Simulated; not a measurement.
# Timings for GaAlHF: PBE, CCSDT(Q) and more

GaAlHF has 4 atoms, and is taken here with a charge of +1 and with spin multiplicity 2. A run at the CCSDT(Q)/cc-pVDZ level (64 basis functions) took 77 s, on 1 thread of an Arm Neoverse V2. Every run below took under five minutes.

Neighbour distances: Ga–Al 2.66 Å, Al–F 1.66 Å, Ga–H 1.85 Å. Single points, computed with an electronic-structure code. Each run used 1 thread of an Arm Neoverse V2.

| Method | Basis | Energy (hartree) | Correlation energy (hartree) | Wall time | Notes |
| --- | --- | --- | --- | --- | --- |
| BLYP | cc-pVDZ (64 functions) | −2267.50851 | – | 3.2 s | unrestricted |
| PBE | cc-pVDZ (64 functions) | −2266.90981 | – | 2.9 s | unrestricted |
| r²SCAN | cc-pVDZ (64 functions) | −2267.34415 | – | 9.5 s | unrestricted; also forces |
| HF | cc-pVDZ (64 functions) | −2264.91945 | – | 4.2 s | unrestricted |
| B3LYP | cc-pVDZ (64 functions) | −2267.50288 | – | 3.8 s | unrestricted |
| PBE0 | cc-pVDZ (64 functions) | −2266.96546 | – | 3.9 s | unrestricted; also forces |
| ωB97M-V | cc-pVDZ (64 functions) | −2267.28538 | – | 19 s | unrestricted; also forces |
| B2PLYP | cc-pVDZ (64 functions) | −2266.82488 | – | 5.0 s | 20 frozen orbitals; unrestricted |
| MP2 | STO-3G (33 functions) | −2238.48582 | −0.06496 | 0.57 s | 20 frozen orbitals; unrestricted; no search from other starts |
| RPA@PBE | cc-pVDZ (64 functions) | −2265.34469 | −0.46866 | 4.3 s | 20 frozen orbitals; unrestricted |
| MRCISD+Q(9,9) | cc-pVDZ (64 functions) | −2265.22418 | – | 47 s | frozen core; restricted open-shell |
| CCSD(T) | cc-pVDZ (64 functions) | −2265.22420 | −0.30475 | 20 s | 20 frozen orbitals; unrestricted; also forces |
| CCSDT | 6-31G (53 functions) | −2280.47254 | −0.20926 | 2.0 min | 20 frozen orbitals; restricted open-shell; scalar-relativistic; also forces |
| CCSDT(Q) | cc-pVDZ (64 functions) | −2265.22589 | −0.30643 | 77 s | 20 frozen orbitals; unrestricted |

No ratio to PBE/cc-pVDZ is drawn for the higher levels, because of different settings or searches for a lower state. ⟨S²⟩ of the unrestricted determinant reaches 0.95, against 0.75 for a pure spin state. CCSDT(Q)/cc-pVDZ lies 1.69 millihartree below CCSD(T)/cc-pVDZ.

The CCSDT(Q)/cc-pVDZ run was launched with `dft run in.yaml --threads 1 --pin off --events-out ev --progress --plain --max-ram 2393MiB`.

Each time is the wall time of a single run on a shared host, where other jobs can slow it. The times of the program are those of a development build of December 2026. Unless noted, its times include a search for a lower state from other starts. Results belong to these settings; their convergence is not shown here.
